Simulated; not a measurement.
# Timings for CH9BSi3: PBE, CCSD(T) and more

CH9BSi3 has 14 atoms, and is taken here as neutral and with spin multiplicity 1. A run at the CCSD(T)/def2-TZVPP level (314 basis functions) took 12 min, on 4 threads of an Arm Neoverse V2.

Neighbour distances include: Si–Si 2.39 to 2.75 Å, Si–C 1.86 to 1.91 Å, B–Si 1.90 to 2.15 Å, Si–H 1.48 to 1.50 Å. Single points, run with an electronic-structure code. Hardware for each run: 4 threads of an Arm Neoverse V2.

| Method | Basis | Energy (hartree) | Correlation energy (hartree) | HOMO–LUMO gap (eV) | Dipole (D) | Wall time | Notes |
| --- | --- | --- | --- | --- | --- | --- | --- |
| PBE-D4 | def2-TZVPP (314 functions) | −936.32455 | – | 3.11 | 2.51 | 3.4 s | also forces |
| r²SCAN-D4 | def2-TZVPP (314 functions) | −936.74740 | – | 3.44 | 2.56 | 6.5 s | also forces |
| PBE0-D4 | def2-TZVPP (314 functions) | −936.42577 | – | 4.79 | – | 4.3 s |  |
| ωB97M-V | def2-TZVPP (314 functions) | −936.74533 | – | 8.49 | 2.66 | 16 s | also forces |
| ωB97X-V | def2-TZVPP (314 functions) | −936.70993 | – | 8.83 | – | 11 s |  |
| B2PLYP | def2-TZVPP (314 functions) | −936.42167 | – | – | – | 7.5 s | 17 frozen orbitals |
| MP2 | def2-QZVPP (594 functions) | −935.32462 | −0.71183 | – | – | 33 s | 17 frozen orbitals |
| CCSD(T) | def2-TZVPP (314 functions) | −935.35509 | −0.77151 | – | – | 12 min | 17 frozen orbitals |

On like hardware and at like settings, r²SCAN-D4/def2-TZVPP took about 1.9 times as long as PBE-D4/def2-TZVPP, and ωB97M-V/def2-TZVPP about 4.8 times. No ratio to PBE-D4/def2-TZVPP is drawn for the other higher levels, since the runs differ in settings.

The CCSD(T)/def2-TZVPP run was launched with `dft run in.yaml --threads 4 --pin off --events-out ev --progress --plain --max-ram 10444MiB`.

Each time is the wall time of a single run on a shared host, where other jobs can slow it. The times of the program are those of a development build of December 2026. Unless noted, its times include a search for a lower state from other starts. The results hold for the settings shown, and need not be converged.
